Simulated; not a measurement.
# How long does PBE0 take for CoSi4?

CoSi4 has 5 atoms, and is taken here as neutral and with spin multiplicity 6, which need not be its ground state. A run at the PBE0-D4/def2-TZVP level (193 basis functions) needed 25 s, on 4 threads of an Arm Neoverse V2, building on an earlier run. Every run below took under a minute.

Neighbour distances: Co–Si 2.39 Å, Si–Si 2.41 Å. Single points, computed with an electronic-structure code. Settings: def2-TZVP (193 functions); unrestricted; no search from other starts; started from an earlier run. Each run used 4 threads of an Arm Neoverse V2.
- PBE-D4: 5.5 s; energy −2539.94007 hartree
- r²SCAN-D4: 34 s; energy −2540.60837 hartree
- PBE0-D4: 25 s; energy −2540.00197 hartree

No ratio to PBE-D4 is drawn for r²SCAN-D4 or PBE0-D4, because of a start from an earlier run.

The PBE0-D4 run was launched with `dft run in.yaml --threads 4 --pin off --events-out ev --progress --plain --max-ram 4787MiB`.

Each time is the wall time of a single run on a shared host, where other jobs can slow it. The program was a development build of December 2026, and later builds may differ in speed. The results hold for the settings shown, and need not be converged.
